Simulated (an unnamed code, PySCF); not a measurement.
# Timings for CH7FGeSi: SVWN5, CCSD(T) and more

CH7FGeSi (SMILES F[SiH2][CH2][GeH3]) has 11 atoms, and is taken here as neutral and with spin multiplicity 1.

Neighbour distances include: Ge–C 1.96 Å, Si–F 1.60 Å, Si–C 1.85 Å, Ge–H 1.54 Å. Single points, computed with PySCF 2.14.0. Each one ran with 1 thread of an Intel Xeon at 2.7 GHz.

| Method | Basis | Energy (hartree) | Correlation energy (hartree) | HOMO–LUMO gap (eV) | Dipole (D) | Wall time | Notes |
| --- | --- | --- | --- | --- | --- | --- | --- |
| SVWN5 | def2-SVP (113 functions) | −2502.88119 | – | 6.97 | 1.40 | 38 s | also forces |
| HF | def2-SVP (113 functions) | −2505.27620 | – | 15.85 | 1.59 | 19 s | also forces |
| B3LYP | 6-31G* (98 functions) | −2508.47378 | – | 8.81 | 1.34 | 70 s | Cartesian functions; also forces |
| M06-2X | def2-SVP (113 functions) | −2508.16778 | – | 11.35 | 1.43 | 1.8 min | also forces |
| PBE0 | def2-SVP (113 functions) | −2507.71278 | – | 9.39 | 1.44 | 70 s | also forces |
| CCSD | 3-21G (67 functions) | −2493.76978 | −0.35854 | – | – | 6.0 s | 16 frozen orbitals |

At the same numerical settings on the same kind of machine, PBE0/def2-SVP took about 1.8 times as long as SVWN5/def2-SVP. No ratio to SVWN5/def2-SVP is drawn for B3LYP/6-31G* or CCSD/3-21G, since the runs differ in settings.

Another geometry was used too. Neighbour distances include: Ge–C 1.96 Å, Si–F 1.63 Å, Si–C 1.86 Å, Ge–H 1.54 Å. Single points, run with the unnamed code. Each run used 2 threads of an Arm Neoverse V1.

| Method | Basis | Energy (hartree) | Correlation energy (hartree) | HOMO–LUMO gap (eV) | Dipole (D) | Notes |
| --- | --- | --- | --- | --- | --- | --- |
| PBE0 | def2-TZVPD (237 functions) | −2508.25339 | – | 8.70 | 1.54 | also forces |
| MP2 | def2-TZVPP (250 functions) | −2506.64067 | −0.81847 | – | – | 16 frozen orbitals |
| CCSD(T) | def2-SVP (113 functions) | −2506.00101 | −0.72490 | – | – | 16 frozen orbitals |

No ratio to PBE0/def2-TZVPD is drawn for MP2/def2-TZVPP or CCSD(T)/def2-SVP, since the runs differ in settings.

The CCSD(T)/def2-SVP run was launched with `dft run input.yaml --threads 2 --pin off --max-ram 4350MiB --events-out events.jsonl --progress --plain --runs-dir runs`.

Times are wall-clock times, each measured once on a shared host, where other jobs can slow it. Results belong to these settings; their convergence is not shown here.
